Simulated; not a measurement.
# CH2NaSi2 at 2 levels of theory: results, times and hardware

CH2NaSi2 has 6 atoms, and is taken here with a charge of +1 and with spin multiplicity 1. A geometry optimisation at the PBE0-D4/def2-TZVP level (149 basis functions) finished in 3.8 min, on 1 thread of an Intel Xeon at 2.5 GHz (Skylake/Cascade Lake).

Neighbour distances at the start include: Si–Si 2.32 Å, Si–C 1.69 Å, Na–C 2.43 Å, Si–H 1.54 Å. Geometry optimisations, run with an electronic-structure code. Settings: def2-TZVP (149 functions).
- PBE-D4: 97 s on 1 thread of an Arm Neoverse N1; energy −779.81550 hartree
- PBE0-D4: 3.8 min on 1 thread of an Intel Xeon at 2.5 GHz (Skylake/Cascade Lake); energy −779.87191 hartree

No ratio is drawn from the two times, since the runs differ in hardware.

The PBE0-D4 run was launched with `dft run input.yaml --threads 1 --pin off --max-ram 2560MiB --backend cpu --events-out ev --progress --plain --runs-dir out`.

Each time is the wall time of a single run on a host shared with other jobs, which makes it rough. The program was a development build of December 2026, and later builds may differ in speed. Unless noted, its times include a search for a lower state from other starts. Results belong to these settings; their convergence is not shown here.
